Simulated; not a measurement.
# Timings for BH2SeO: PBE, CCSD(T) and more

BH2SeO (SMILES [OH2+]B=[Se]) has 5 atoms, and is taken here with a charge of +1 and with spin multiplicity 1. A run at the CCSD(T)/def2-TZVPP level (138 basis functions) needed 14 s, on 2 threads of an Arm Neoverse N1. Every run below took under a minute.

Neighbour distances: B–Se 1.70 Å, B–O 1.42 Å, O–H 0.98 Å. Single points, computed with an electronic-structure code. Settings: def2-TZVPP (138 functions). Each run used 2 threads of an Arm Neoverse N1.

| Method | Energy (hartree) | Correlation energy (hartree) | HOMO–LUMO gap (eV) | Wall time | Notes |
| --- | --- | --- | --- | --- | --- |
| PBE-D4 | −2502.10112 | – | – | 2.1 s |  |
| r²SCAN-D4 | −2502.51172 | – | – | 4.4 s |  |
| B3LYP-D4 | −2502.61997 | – | – | 2.8 s |  |
| PBE0-D4 | −2502.17782 | – | 6.19 | 2.7 s |  |
| ωB97M-V | −2502.40663 | – | – | 9.5 s |  |
| CCSD(T) | −2500.95084 | −0.62926 | – | 14 s | 11 frozen orbitals |

With matching settings and hardware, r²SCAN-D4 took about 2.1 times as long as PBE-D4, ωB97M-V about 4.5 times and CCSD(T) about 6.6 times.

The CCSD(T) run was launched with `dft run in.yaml --threads 2 --pin off --events-out ev --progress --plain --max-ram 4352MiB`.

Times are wall-clock times, each measured once on a host shared with other jobs, which makes it rough. The program was a development build of December 2026, and later builds may differ in speed. Unless noted, its times include a search for a lower state from other starts. The results hold for the settings shown, and need not be converged.
